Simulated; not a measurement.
# GaSiPH2F2 at 2 levels of theory: results, times and hardware

GaSiPH2F2 has 7 atoms, and is taken here as neutral and with spin multiplicity 1. A run at the r²SCAN-D4/def2-SVP level (106 basis functions) needed 1.1 s, on 2 threads of an Intel Xeon 6975P-C (Granite Rapids). Every run below took under ten seconds.

Neighbour distances include: Ga–F 1.90 Å, Si–P 2.28 Å, P–F 1.71 Å, P–H 1.40 Å. No bond of normal length joins SiPH2F and GaF, which come within 2.63 Å. Single points, computed with an electronic-structure code. Each one ran with 2 threads of an Intel Xeon 6975P-C (Granite Rapids).
- r²SCAN-D4 (def2-SVP, 106 functions; no search from other starts): 1.1 s; energy −2755.85157 hartree, HOMO–LUMO gap 2.36 eV
- HF (STO-3G, 48 functions): 0.76 s; energy −2720.49766 hartree

No cost ratio is given, since the runs differ in settings.

The r²SCAN-D4/def2-SVP run was launched with `dft run input.yaml --threads 2 --pin off --max-ram 4350MiB --events-out events.jsonl --progress --plain --runs-dir runs`.

Each time is the wall time of a single run on a shared host, where other jobs can slow it. The times of the program are those of a development build of December 2026. Unless noted, its times include a search for a lower state from other starts. Results belong to these settings; their convergence is not shown here.
